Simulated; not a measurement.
# CH7B3BrN3 at 3 levels of theory: results, times and hardware

CH7B3BrN3 (SMILES CN1BNB(Br)NB1) has 15 atoms, and is taken here as neutral and with spin multiplicity 1. A run at the CCSD(T)/def2-SVP level (165 basis functions) needed 3.6 min, on 2 threads of an Intel Xeon at 2.5 GHz (Skylake/Cascade Lake).

Neighbour distances include: B–Br 1.95 Å, C–N 1.46 Å, B–N 1.42 to 1.44 Å, N–H 1.01 Å. Single points, run with an electronic-structure code. Each run used 2 threads of an Intel Xeon at 2.5 GHz (Skylake/Cascade Lake).
- MP2 (def2-TZVPP, 363 functions; 16 frozen orbitals): 56 s; energy −2853.51476 hartree, correlation energy −1.34655 hartree
- CCSD(T) (def2-SVP, 165 functions; 16 frozen orbitals): 3.6 min; energy −2852.74150 hartree, correlation energy −1.19474 hartree

No ratio is drawn from the two times, since the runs differ in settings.

Another geometry was used too. Neighbour distances include: B–Br 1.90 Å, C–N 1.46 Å, B–N 1.41 to 1.42 Å, N–H 1.01 Å. Single point, run with an electronic-structure code. Settings: def2-SVP (165 functions); no search from other starts. r²SCAN-D4 took 8.1 s on 2 threads of an Intel Xeon at 2.5 GHz (Skylake/Cascade Lake). Result: energy −2854.88277 hartree, HOMO–LUMO gap 6.14 eV.

The CCSD(T)/def2-SVP run was launched with `dft run input.yaml --threads 2 --pin off --max-ram 5220MiB --events-out events.jsonl --progress --plain --runs-dir runs`.

Times are wall-clock times, each measured once on a shared host, where other jobs can slow it. The times of the program are those of a development build of December 2026. Unless noted, its times include a search for a lower state from other starts. Results belong to these settings; their convergence is not shown here.
